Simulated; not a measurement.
Timings for C2H5Se: PBE, CCSD(T) and more

C2H5Se has 8 atoms, and is taken here with a charge of +1 and with spin multiplicity 1. A run at the CCSD(T)/def2-TZVPP level (180 basis functions) needed 70 s, on 2 threads of an Intel Xeon Platinum 8259CL (Cascade Lake).

Neighbour distances: C–Se 1.82 to 1.96 Å, Se–H 1.47 Å, C–H 1.09 to 1.11 Å. Single points, computed with an electronic-structure code. Settings: def2-TZVPP (180 functions). Each one ran with 2 threads of an Intel Xeon Platinum 8259CL (Cascade Lake).

Method     Energy (hartree)  Correlation energy (hartree)  HOMO–LUMO gap (eV)  Wall time  Notes
PBE-D4     −2479.88823       –                             –                   3.0 s
r²SCAN-D4  −2480.29174       –                             –                   5.0 s
B3LYP-D4   −2480.40163       –                             –                   4.2 s
PBE0-D4    −2479.97110       –                             3.94                3.8 s
ωB97M-V    −2480.16697       –                             –                   13 s
CCSD(T)    −2478.74664       −0.64758                      –                   70 s       11 frozen orbitals

With matching settings and hardware, r²SCAN-D4 took about 1.7 times as long as PBE-D4, ωB97M-V about 4.4 times and CCSD(T) about 23 times.

The CCSD(T) run was launched with:
    dft run in.yaml --threads 2 --pin off --events-out ev --progress --plain --max-ram 4352MiB

Each time is the wall time of a single run on a host shared with other jobs, which makes it rough. The times of the program are those of a development build of December 2026. Unless noted, its times include a search for a lower state from other starts. Results belong to these settings; their convergence is not shown here.
